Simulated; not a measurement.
# How long does PBE0 take for SiAsH5?

SiAsH5 has 7 atoms, and is taken here as neutral and with spin multiplicity 3, which need not be its ground state. A run at the PBE0-D4/def2-TZVP level (115 basis functions) took 2.1 s, on 4 threads of an Arm Neoverse V2. Every run below took under ten seconds.

Neighbour distances: Si–As 2.37 Å, As–H 1.52 Å, Si–H 1.48 Å. Single points, computed with an electronic-structure code. Settings: def2-TZVP (115 functions); unrestricted; no search from other starts. Hardware for each run: 4 threads of an Arm Neoverse V2.
- PBE-D4 (started from an earlier run): 1.2 s; energy −2527.68150 hartree
- r²SCAN-D4 (started from an earlier run): 3.2 s; energy −2528.13489 hartree
- PBE0-D4: 2.1 s; energy −2527.77725 hartree

No ratio to PBE-D4 is drawn for r²SCAN-D4 or PBE0-D4, because of different settings or a start from an earlier run.

The PBE0-D4 run was launched with `dft run in.yaml --threads 4 --pin off --events-out ev --progress --plain --max-ram 3916MiB`.

Times are wall-clock times, each measured once on a shared host, where other jobs can slow it. The times of the program are those of a development build of December 2026. The results hold for the settings shown, and need not be converged.
